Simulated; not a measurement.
CH3F2GeK: results and run times by method

CH3F2GeK has 8 atoms, and is taken here as neutral and with spin multiplicity 1. A run at the r²SCAN-D4/def2-SVP level (113 basis functions) finished in 4.8 s, on 2 threads of an Arm Neoverse V2. Every run below took under ten seconds.

Neighbour distances include: K–Ge 3.73 Å, Ge–F 1.88 Å, Ge–C 2.03 Å, K–F 1.98 to 2.21 Å. Single points, computed with an electronic-structure code. Each run used 2 threads of an Arm Neoverse V2.

Method     Basis                     Energy (hartree)  Wall time  Notes
r²SCAN-D4  def2-SVP (113 functions)  −2915.88353       4.8 s      no search from other starts
HF         STO-3G (49 functions)     −2879.93487       0.24 s

No ratio is drawn from the two times, since the runs differ in settings.

The r²SCAN-D4/def2-SVP run was launched with:
    dft run input.yaml --threads 2 --pin off --max-ram 4350MiB --events-out events.jsonl --progress --plain --runs-dir runs

Times are wall-clock times, each measured once on a host shared with other jobs, which makes it rough. The times of the program are those of a development build of December 2026. Unless noted, its times include a search for a lower state from other starts. Results belong to these settings; their convergence is not shown here.
